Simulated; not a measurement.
# The cost of calculations on SnPH3F

SnPH3F (SMILES [F][SnH][PH2]) has 6 atoms, and is taken here as neutral and with spin multiplicity 2. A run at the CCSD(T)/def2-SVP level (73 basis functions) needed 36 s, on 1 thread of an AMD EPYC (Zen 3).

Neighbour distances: Sn–P 2.55 Å, Sn–F 1.96 Å, Sn–H 1.75 Å, P–H 1.43 Å. Single points, run with an electronic-structure code. Settings: unrestricted; core potential. Hardware for each run: 1 thread of an AMD EPYC (Zen 3).

| Method | Basis | Energy (hartree) | Correlation energy (hartree) | Dipole (D) | Wall time | Notes |
| --- | --- | --- | --- | --- | --- | --- |
| PBE0 | def2-TZVPD (166 functions) | −657.14288 | – | 3.11 | 25 s | also forces |
| MP2 | def2-TZVPP (165 functions) | −656.05798 | −0.71436 | – | 19 s | 10 frozen orbitals |
| CCSD(T) | def2-SVP (73 functions) | −655.53266 | −0.45032 | – | 36 s | 10 frozen orbitals |

No ratio to PBE0/def2-TZVPD is drawn for MP2/def2-TZVPP or CCSD(T)/def2-SVP, since the runs differ in settings.

Another geometry was used too. Neighbour distances: Sn–P 2.64 Å, Sn–F 2.05 Å, Sn–H 1.93 Å, P–H 1.39 to 1.40 Å. Single point, run with an electronic-structure code. Settings: def2-SVP (73 functions); unrestricted; no search from other starts; core potential. r²SCAN-D4 took 11 s on 1 thread of an AMD EPYC (Zen 3). Result: energy −657.10723 hartree.

The CCSD(T)/def2-SVP run was launched with `dft run input.yaml --threads 1 --pin off --max-ram 2610MiB --events-out events.jsonl --progress --plain --runs-dir runs`.

Times are wall-clock times, each measured once on a host shared with other jobs, which makes it rough. The program was a development build of December 2026, and later builds may differ in speed. Unless noted, its times include a search for a lower state from other starts. The results hold for the settings shown, and need not be converged.
